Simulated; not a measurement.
# What PBE and PBE0 cost for C16H8

C16H8 has 24 atoms, and is taken here with a charge of −1 and with spin multiplicity 2. A run at the PBE0-D4/def2-SVP level (264 basis functions) needed 44 s, on 6 threads of an Intel Xeon at 2.5 GHz. Every run below took under a minute.

Neighbour distances: C–C 1.33 to 1.54 Å, C–H 1.09 to 1.10 Å. Single points, computed with an electronic-structure code. Settings: def2-SVP (264 functions); unrestricted; no search from other starts. Each run used 6 threads of an Intel Xeon at 2.5 GHz.
- PBE-D4 (started from an earlier run): 17 s; energy −613.20395 hartree
- PBE0-D4: 44 s; energy −613.23795 hartree

No cost ratio is given, since the runs differ in settings. The highest filled level lies above zero in at least one run, where the extra charge is then held only by the finite basis.

The PBE0-D4 run was launched with `dft run in.yaml --threads 6 --pin off --events-out ev --progress --plain --max-ram 7833MiB`.

Each time is the wall time of a single run on a shared host, where other jobs can slow it. The times of the program are those of a development build of December 2026. The results hold for the settings shown, and need not be converged.
